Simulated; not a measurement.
# Li2O: results and run times by method

Li2O has 3 atoms, and is taken here with a charge of +1 and with spin multiplicity 2. A run at the CCSD(T)/def2-QZVPP level (127 basis functions) finished in 13 s, on 2 threads of an AMD EPYC 7R13 (Zen 3). Every run below took under a minute.

Neighbour distances: Li–O 1.61 Å. Single points, computed with an electronic-structure code. Settings: unrestricted. Each run used 2 threads of an AMD EPYC 7R13 (Zen 3).

| Method | Basis | Energy (hartree) | Correlation energy (hartree) | Wall time | Notes |
| --- | --- | --- | --- | --- | --- |
| PBE-D4 | def2-TZVPP (69 functions) | −89.96046 | – | 11 s |  |
| r²SCAN-D4 | def2-TZVPP (69 functions) | −90.04696 | – | 11 s |  |
| B3LYP-D4 | def2-TZVPP (69 functions) | −90.10892 | – | 6.0 s |  |
| PBE0-D4 | def2-TZVPP (69 functions) | −89.97373 | – | 6.5 s |  |
| ωB97M-V | def2-TZVPP (69 functions) | −90.05886 | – | 41 s |  |
| B2PLYP | def2-TZVPP (69 functions) | −90.03752 | – | 11 s | 1 frozen orbital |
| CCSD(T) | def2-TZVPP (69 functions) | −89.93526 | −0.28565 | 2.6 s | 1 frozen orbital |
| CCSD(T) | def2-QZVPP (127 functions) | −89.96017 | −0.30553 | 13 s | 1 frozen orbital |

No ratio to PBE-D4/def2-TZVPP is drawn for the higher levels, because of different settings or searches for a lower state. A busy host probably lengthened the run of PBE-D4/def2-TZVPP.

The CCSD(T)/def2-QZVPP run was launched with `dft run in.yaml --threads 2 --pin off --events-out ev --progress --plain --max-ram 20480MiB --backend cpu`.

Times are wall-clock times, each measured once on a host shared with other jobs, which makes it rough. The program was a development build of December 2026, and later builds may differ in speed. Unless noted, its times include a search for a lower state from other starts. The results hold for the settings shown, and need not be converged.
